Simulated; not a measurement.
# What PBE and PBE0 cost for C16H18N2S

C16H18N2S (SMILES SCCCCc1ccc(N=Nc2ccccc2)cc1) has 37 atoms, and is taken here as neutral and with spin multiplicity 3, which need not be its ground state. A run at the PBE0-D4/def2-TZVP level (703 basis functions) needed 13 s, on one NVIDIA H100 GPU and 2 threads of an AMD EPYC 7R13 (Zen 3). Every run below took under a minute.

Neighbour distances include: C–S 1.84 Å, N–N 1.27 Å, C–N 1.41 Å, C–C 1.39 to 1.54 Å. Single points, run with an electronic-structure code. Settings: def2-TZVP (703 functions); unrestricted; no search from other starts; density fitting. Each run used one NVIDIA H100 GPU and 2 threads of an AMD EPYC 7R13 (Zen 3).

| Method | Energy (hartree) | Wall time | Notes |
| --- | --- | --- | --- |
| PBE-D4 | −1127.34251 | 8.5 s | started from an earlier run |
| PBE0-D4 | −1127.42686 | 13 s |  |

No ratio is drawn from the two times, since the runs differ in settings.

The PBE0-D4 run was launched with `dft run in.yaml --threads 2 --pin off --events-out ev --progress --plain --max-ram 22528MiB --backend cuda --devices 0, --max-vram 18GiB`.

Times are wall-clock times, each measured once on a shared host, where other jobs can slow it. Other jobs may have used the GPU too. The times of the program are those of a development build of December 2026. The results hold for the settings shown, and need not be converged.
